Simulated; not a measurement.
# How long does r²SCAN take for CdSnSe3?

The system is a crystal of composition CdSnSe3. A run at the r²SCAN level (5 atoms, 8×8×4 k mesh) finished in 30 s, on 1 thread of an Intel Xeon 6975P-C (Granite Rapids).

Starting cell: 5 atoms, space group P4mm, edges of 4.481, 4.481 and 6.952 Å, angles of 90°, 27.92 Å³ per atom. Relaxation of cell and atoms, computed with an electronic-structure code. Settings: plane waves to 420 eV with PAW; a 4×4×4 k mesh; no spin polarisation. PBE took 41 s on 1 thread of an Intel Xeon 6975P-C (Granite Rapids). Result: relaxed volume 28.15 Å³/atom, no gap.

Another cell: 5 atoms, space group P4mm, edges of 4.300, 4.300 and 7.617 Å, angles of 90°, 28.17 Å³ per atom. Single point with forces and stress, run with an electronic-structure code. Settings: plane waves to 500 eV with PAW; an 8×8×4 k mesh; no spin polarisation. r²SCAN took 30 s on 1 thread of an Intel Xeon 6975P-C (Granite Rapids). Result: no gap, pressure −1.1 GPa, largest force 0.124 eV/Å.

The r²SCAN run was launched with `dft run input.yaml --threads 1 --pin off --max-ram 2560MiB --backend cpu --events-out ev --progress --plain --runs-dir out`.

Times are wall-clock times, each measured once on a host shared with other jobs, which makes it rough. The times of the program are those of a development build of December 2026. Results belong to these settings; their convergence is not shown here.
